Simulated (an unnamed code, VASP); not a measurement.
What HSE06 cost for Cd5Zn4Te9

The system is an interface cell of composition Cd5Zn4Te9. A run at the HSE06 level (18 atoms, 4×4×1 k mesh) needed 13 s in the unnamed code, on one NVIDIA GB200 GPU and 8 threads of an Arm Neoverse V2.

Cell: 18 atoms, edges of 4.289, 4.289 and 33.788 Å, angles of 90°, 90° and 120°. Single point with forces, populations and analysis of states, computed with the unnamed code. Settings: plane waves to 420 eV with PAW; a 4×4×1 k mesh; no spin polarisation. HSE06 took 13 s on one NVIDIA GB200 GPU and 8 threads of an Arm Neoverse V2. Result: gap 1.49 eV, largest force 0.048 eV/Å.

The cell is the same as above. Single point with forces and stress, run with VASP 6.6.1. Settings: plane waves to 400 eV with PAW (Cd, Te, Zn); a 6×6×1 k mesh; no spin polarisation; PBEsol with 1 MPI rank on an AMD EPYC (Zen 5). Result: gap 0.51 eV, largest force 0.013 eV/Å.

The HSE06 run was launched with:
    dft run in.yaml --threads 8 --pin off --max-ram 118750MiB --runs-dir r --events-out ev --progress --plain --backend cuda --devices 0, --max-vram 170GiB

Times are wall-clock times, each measured once on a shared host, where other jobs can slow it. Other jobs may have used the GPU too. The unnamed code was a development build of December 2026, and later builds may differ in speed. Gaps lie between the cell's highest filled and lowest empty level on the k mesh. The results hold for the settings shown, and need not be converged.
